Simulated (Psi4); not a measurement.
# Timings for C3H2O3: PBE, CCSD and more

C3H2O3 (SMILES O=c1occo1) has 8 atoms, and is taken here as neutral and with spin multiplicity 3, which need not be its ground state. A run at the CCSD/6-31G* level (88 basis functions) finished in 97 s in Psi4, on 1 thread of an AMD EPYC 7R43 (Zen 3).

Neighbour distances: C–O 1.18 to 1.37 Å, C–C 1.32 Å, C–H 1.08 Å. Single points, computed with Psi4 1.11. Settings: 6-31G* (88 functions); unrestricted.

| Method | Energy (hartree) | Correlation energy (hartree) | Dipole (D) | Wall time | Hardware | Notes |
| --- | --- | --- | --- | --- | --- | --- |
| PBE | −340.63812 | – | 3.06 | 20 s | 1 thread, Intel Xeon 6975P-C (Granite Rapids) |  |
| M06-L | −340.96732 | – | 3.39 | 58 s | 1 thread, Intel Xeon Platinum 8488C (Sapphire Rapids) |  |
| TPSS | −341.05547 | – | 3.24 | 67 s | 1 thread, Intel Xeon Platinum 8488C (Sapphire Rapids) |  |
| HF | −339.20476 | – | 4.78 | 13 s | 1 thread, Intel Xeon Platinum 8259CL (Cascade Lake) | also forces |
| B3LYP | −340.99956 | – | 3.43 | 25 s | 1 thread, Intel Xeon Platinum 8488C (Sapphire Rapids) |  |
| PBE0 | −340.64242 | – | 3.57 | 26 s | 1 thread, Intel Xeon Platinum 8488C (Sapphire Rapids) |  |
| ωB97M-V | −340.90505 | – | 3.57 | 2.5 min | 1 thread, Intel Xeon Platinum 8488C (Sapphire Rapids) |  |
| B2PLYP | −340.68498 | – | – | 25 s | 1 thread, Intel Xeon Platinum 8488C (Sapphire Rapids) | 6 frozen orbitals; density fitting for correlation |
| MP2 | −340.04541 | −0.84065 | – | 11 s | 1 thread, Intel Xeon Platinum 8259CL (Cascade Lake) | 6 frozen orbitals |
| MP3 | −340.05657 | −0.85181 | – | 20 s | 1 thread, AMD EPYC 7R43 (Zen 3) | 6 frozen orbitals |
| CCSD | −340.07395 | −0.86919 | – | 97 s | 1 thread, AMD EPYC 7R43 (Zen 3) | 6 frozen orbitals |

At the same numerical settings on the same kind of machine, ωB97M-V took about 2.6 times as long as M06-L. No ratio to M06-L is drawn for some of the others, since the runs differ in hardware or settings. MP2 gives 97 % of the correlation energy of CCSD.

The CCSD run was launched with `python run.py`.

Each time is the wall time of a single run on a host shared with other jobs, which makes it rough. The results hold for the settings shown, and need not be converged.
